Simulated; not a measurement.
# How long does CCSD(T) take for CH6BrNSi3?

CH6BrNSi3 (SMILES N#C[SiH2][SiH]([SiH3])Br) has 12 atoms, and is taken here as neutral and with spin multiplicity 1. A run at the CCSD(T)/def2-SVP level (144 basis functions) finished in 62 s, on 2 threads of an Intel Xeon at 2.5 GHz (Skylake/Cascade Lake). Every run below took under five minutes.

Neighbour distances include: Si–Br 2.27 Å, Si–Si 2.36 Å, Si–C 1.87 Å, C–N 1.16 Å. Single points, run with an electronic-structure code. Hardware for each run: 2 threads of an Intel Xeon at 2.5 GHz (Skylake/Cascade Lake).

| Method | Basis | Energy (hartree) | Correlation energy (hartree) | Wall time | Notes |
| --- | --- | --- | --- | --- | --- |
| MP2 | def2-TZVPP (320 functions) | −3536.11662 | −0.97368 | 39 s | 26 frozen orbitals |
| CCSD(T) | def2-SVP (144 functions) | −3535.29369 | −0.88672 | 62 s | 26 frozen orbitals |

No cost ratio is given, since the runs differ in settings.

Another geometry was used too. Neighbour distances include: Si–Br 2.28 Å, Si–Si 2.33 Å, Si–C 1.86 Å, C–N 1.15 Å. Single point, run with an electronic-structure code. Settings: def2-SVP (144 functions); no search from other starts. r²SCAN-D4 took 5.7 s on 2 threads of an Intel Xeon at 2.5 GHz (Skylake/Cascade Lake). Result: energy −3538.32731 hartree, HOMO–LUMO gap 5.05 eV.

The CCSD(T)/def2-SVP run was launched with `dft run input.yaml --threads 2 --pin off --max-ram 5220MiB --events-out events.jsonl --progress --plain --runs-dir runs`.

Each time is the wall time of a single run on a shared host, where other jobs can slow it. The program was a development build of December 2026, and later builds may differ in speed. Unless noted, its times include a search for a lower state from other starts. Results belong to these settings; their convergence is not shown here.
